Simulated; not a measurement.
# Mg8Al16O32F: results and run times by method

The system is a supercell of composition Mg8Al16O32F with a charge of +1 per cell. A run at the HSE06 level (57 atoms, 1×1×1 shifted k mesh) took 69 s, on 8 threads of an Intel Xeon Platinum 8375C (Ice Lake). Every run below took under five minutes.

Cell: 57 atoms, edges of 8.106 Å, angles of 90°, 9.34 Å³ per atom. Single points with forces, populations and analysis of states, run with an electronic-structure code. Settings: a 1×1×1 shifted k mesh; no spin polarisation; symmetry off. Each run used 8 threads of an Intel Xeon Platinum 8375C (Ice Lake).

| Method | Basis | Gap (eV) | Largest force (eV/Å) | Wall time | Notes |
| --- | --- | --- | --- | --- | --- |
| r²SCAN | PAW, 500 eV | 5.54 | 0.119 | 13 s | also fields on a grid |
| HSE06 | PAW, 420 eV | 7.26 | 0.858 | 69 s |  |

No cost ratio is given, since the runs differ in settings.

The HSE06 run was launched with `dft run in.yaml --threads 8 --pin off --max-ram 13300MiB --runs-dir r --events-out ev --progress --plain`.

Times are wall-clock times, each measured once on a shared host, where other jobs can slow it. The program was a development build of December 2026, and later builds may differ in speed. Gaps lie between the cell's highest filled and lowest empty level on the k mesh. The 1×1×1 mesh is coarse, and a denser one would cost more. The results hold for the settings shown, and need not be converged.
